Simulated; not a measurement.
# Timings for GeP2H: PBE, CCSDT(Q) and more

GeP2H has 4 atoms, and is taken here with a charge of +1 and with spin multiplicity 5, which need not be its ground state. A run at the CCSDT(Q)/cc-pVDZ level (68 basis functions) finished in 2.3 min, on 1 thread of an Arm Neoverse N1. Every run below took under five minutes.

Neighbour distances: Ge–P 2.19 to 2.29 Å, P–H 1.42 Å. Single points, computed with an electronic-structure code. Settings: unrestricted. Hardware for each run: 1 thread of an Arm Neoverse N1.

| Method | Basis | Energy (hartree) | Correlation energy (hartree) | Wall time | Notes |
| --- | --- | --- | --- | --- | --- |
| PBE | cc-pVDZ (68 functions) | −2759.25023 | – | 21 s |  |
| revPBE | cc-pVDZ (68 functions) | −2759.59698 | – | 17 s |  |
| r²SCAN | cc-pVDZ (68 functions) | −2759.81366 | – | 26 s |  |
| HF | cc-pVDZ (68 functions) | −2757.07067 | – | 8.0 s |  |
| B3LYP | cc-pVDZ (68 functions) | −2759.95604 | – | 8.5 s |  |
| HSE06 | cc-pVDZ (68 functions) | −2759.34689 | – | 10 s |  |
| PBE0 | cc-pVDZ (68 functions) | −2759.35926 | – | 9.0 s |  |
| B2PLYP | cc-pVDZ (68 functions) | −2759.19737 | – | 11 s | 24 frozen orbitals |
| MP2 | STO-3G (37 functions) | −2725.99714 | −0.06214 | 1.8 s | no frozen orbitals |
| RPA@PBE | cc-pVDZ (68 functions) | −2757.47767 | −0.44830 | 36 s | 24 frozen orbitals |
| CCSD(T) | cc-pVDZ (68 functions) | −2757.35194 | −0.28126 | 24 s | 24 frozen orbitals |
| BCCD(T) | cc-pVDZ (68 functions) | −2757.35202 | −0.28135 | 26 s | 24 frozen orbitals |
| CCSDT(Q) | cc-pVDZ (68 functions) | −2757.35489 | −0.28421 | 2.3 min | 24 frozen orbitals |

No ratio to PBE/cc-pVDZ is drawn for the higher levels, because of different settings or searches for a lower state. CCSDT(Q)/cc-pVDZ lies 2.95 millihartree below CCSD(T)/cc-pVDZ.

The CCSDT(Q)/cc-pVDZ run was launched with `dft run in.yaml --threads 1 --pin off --events-out ev --progress --plain --max-ram 2393MiB`.

Times are wall-clock times, each measured once on a host shared with other jobs, which makes it rough. The times of the program are those of a development build of December 2026. Unless noted, its times include a search for a lower state from other starts. Results belong to these settings; their convergence is not shown here.
